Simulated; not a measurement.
# How long does r²SCAN take for Ga2H4O2Cl2?

Ga2H4O2Cl2 has 10 atoms, and is taken here as neutral and with spin multiplicity 1. A run at the r²SCAN-D4/def2-SVP level (148 basis functions) needed 2.1 s, on 2 threads of a virtual AMD Turin (Zen 5). Every run below took under ten seconds.

Neighbour distances: Ga–Cl 2.06 to 2.26 Å, Ga–O 1.74 to 2.04 Å, Ga–H 1.54 Å, O–H 0.96 Å. Single points, run with an electronic-structure code. Hardware for each run: 2 threads of a virtual AMD Turin (Zen 5).
- r²SCAN-D4 (def2-SVP, 148 functions; no search from other starts): 2.1 s; energy −4922.12314 hartree, HOMO–LUMO gap 6.23 eV
- HF (STO-3G, 68 functions): 0.50 s; energy −4861.17510 hartree

No ratio is drawn from the two times, since the runs differ in settings.

The r²SCAN-D4/def2-SVP run was launched with `dft run input.yaml --threads 2 --pin off --max-ram 6090MiB --events-out events.jsonl --progress --plain --runs-dir runs`.

Times are wall-clock times, each measured once on a shared host, where other jobs can slow it. The times of the program are those of a development build of December 2026. Unless noted, its times include a search for a lower state from other starts. Results belong to these settings; their convergence is not shown here.
